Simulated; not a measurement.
# C5H11FS at 2 levels of theory: results, times and hardware

C5H11FS (SMILES CCC(CF)CS) has 18 atoms, and is taken here as neutral and with spin multiplicity 1. A run at the r²SCAN-D4/def2-SVP level (157 basis functions) finished in 3.0 s, on 4 threads of an Arm Neoverse V1. Every run below took under ten seconds.

Neighbour distances include: C–S 1.83 Å, C–F 1.37 Å, C–C 1.52 to 1.53 Å, S–H 1.33 Å. Single points, run with an electronic-structure code. Each one ran with 4 threads of an Arm Neoverse V1.

| Method | Basis | Energy (hartree) | Wall time | Notes |
| --- | --- | --- | --- | --- |
| r²SCAN-D4 | def2-SVP (157 functions) | −694.64453 | 3.0 s | no search from other starts |
| HF | STO-3G (50 functions) | −684.65771 | 0.26 s |  |

No cost ratio is given, since the runs differ in settings.

The r²SCAN-D4/def2-SVP run was launched with `dft run input.yaml --threads 4 --pin off --max-ram 7830MiB --events-out events.jsonl --progress --plain --runs-dir runs`.

Each time is the wall time of a single run on a host shared with other jobs, which makes it rough. The times of the program are those of a development build of December 2026. Unless noted, its times include a search for a lower state from other starts. The results hold for the settings shown, and need not be converged.
